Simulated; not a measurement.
# How long does B2PLYP take for YCl?

YCl has 2 atoms, and is taken here as neutral and with spin multiplicity 3, which need not be its ground state. A run at the B2PLYP/ANO-RCC-VTZP level (102 basis functions) finished in 26 s, on 2 threads of an AMD EPYC 7R13 (Zen 3).

Neighbour distances at the start: Y–Cl 2.47 Å. Geometry optimisation, run with an electronic-structure code. Settings: def2-TZVP (77 functions); unrestricted; core potential. PBE0 took 35 s on 1 thread of an Intel Xeon Platinum 8259CL (Cascade Lake). Result: energy −498.38035 hartree, dipole 4.23 D.

Another geometry was used too. Neighbour distances: Y–Cl 2.38 Å. Single point with forces, computed with an electronic-structure code. Settings: ANO-RCC-VTZP (102 functions); unrestricted. B2PLYP (19 frozen orbitals) took 26 s on 2 threads of an AMD EPYC 7R13 (Zen 3). Result: energy −3846.05752 hartree.

The B2PLYP/ANO-RCC-VTZP run was launched with `dft run in.yaml --threads 2 --pin off --events-out ev --progress --plain --max-ram 32768MiB --backend cpu`.

Times are wall-clock times, each measured once on a host shared with other jobs, which makes it rough. The program was a development build of December 2026, and later builds may differ in speed. Unless noted, its times include a search for a lower state from other starts. The results hold for the settings shown, and need not be converged.
